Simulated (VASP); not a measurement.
SmS at 2 levels of theory: results, times and hardware

The system is a crystal of composition SmS. A run at the r²SCAN level (2 atoms, 10×10×10 k mesh) needed 9.5 min in VASP, with 1 MPI rank on an Intel Xeon. Every run below took under ten minutes.

Cell: 2 atoms, space group Pm-3m, edges of 3.542 Å, angles of 90°, 22.23 Å³ per atom. Single points with fields on a grid, computed with VASP 6.6.1. Settings: a 10×10×10 k mesh. Hardware for each run: 1 MPI rank on an Intel Xeon.

Method  Basis                Gap (eV)  Pressure (GPa)  Net moment (μB)  Wall time  Notes
PBE     PAW (S, Sm), 600 eV  none      −5.7            –                88 s       no spin polarisation
r²SCAN  PAW (S, Sm), 800 eV  none      0.1             6.00             9.5 min    spin-polarised; also populations

No cost ratio is given, since the runs differ in settings. The time of r²SCAN includes a first step with PBE, which took 2.9 min.

Each step of the r²SCAN run was launched with:
    mpirun -np 1 vasp_std > vasp.out

Each time is the wall time of a single run on a shared host, where other jobs can slow it. Some runs may not have reached the lowest state. The results hold for the settings shown, and need not be converged.
